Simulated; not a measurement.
# EuN3H6: results and run times by method

EuN3H6 has 10 atoms, and is taken here as neutral and with spin multiplicity 7, which need not be its ground state. A run at the CCSD(T)/def2-SVP level (150 basis functions) took 85 s, on 4 threads of an Intel Xeon 6975P-C (Granite Rapids), building on an earlier run.

Neighbour distances: Eu–N 2.27 Å, N–H 1.02 Å. Single points, computed with an electronic-structure code. Settings: core potential. Each run used 4 threads of an Intel Xeon 6975P-C (Granite Rapids).

| Method | Basis | Energy (hartree) | Correlation energy (hartree) | Dipole (D) | Wall time | Notes |
| --- | --- | --- | --- | --- | --- | --- |
| PBE-D4 | def2-TZVP (222 functions) | −878.23548 | – | – | 3.3 s | unrestricted; no search from other starts; started from an earlier run |
| revPBE-D4 | def2-TZVP (222 functions) | −878.45814 | – | – | 3.2 s | unrestricted; no search from other starts; started from an earlier run |
| B97M-V | def2-TZVP (222 functions) | −877.96528 | – | – | 34 s | unrestricted; no search from other starts; started from an earlier run |
| r²SCAN-D4 | def2-TZVP (222 functions) | −878.27809 | – | 0.02 | 14 s | unrestricted; no search from other starts; started from an earlier run; also forces |
| PBE0-D4 | def2-TZVP (222 functions) | −878.13903 | – | – | 14 s | unrestricted; no search from other starts; started from an earlier run |
| ωB97M-V | def2-TZVP (222 functions) | −878.10128 | – | 0.01 | 3.4 min | restricted open-shell; also forces |
| ωB97X-V | def2-TZVP (222 functions) | −878.23157 | – | – | 44 s | unrestricted; no search from other starts; started from an earlier run |
| PBE-QIDH | def2-TZVP (222 functions) | −877.73770 | – | – | 41 s | 7 frozen orbitals; unrestricted; no search from other starts; started from an earlier run; also forces |
| MP2 | def2-TZVP (222 functions) | −876.92002 | −1.56928 | – | 8.5 s | 7 frozen orbitals; unrestricted; no search from other starts; started from an earlier run |
| RPA@PBE | def2-TZVP (222 functions) | −877.51829 | −2.36057 | – | 8.5 s | 7 frozen orbitals; unrestricted; no search from other starts; started from an earlier run |
| CCSD(T) | def2-SVP (150 functions) | −876.50436 | −1.38532 | – | 85 s | 7 frozen orbitals; unrestricted; no search from other starts; started from an earlier run |

No ratio to PBE-D4/def2-TZVP is drawn for the higher levels, because of different settings or a start from an earlier run. ⟨S²⟩ of the unrestricted determinant reaches 12.42, against 12.00 for a pure spin state.

The CCSD(T)/def2-SVP run was launched with `dft run in.yaml --threads 4 --pin off --events-out ev --progress --plain --max-ram 8704MiB`.

Times are wall-clock times, each measured once on a shared host, where other jobs can slow it. The times of the program are those of a development build of December 2026. Unless noted, its times include a search for a lower state from other starts. Results belong to these settings; their convergence is not shown here.
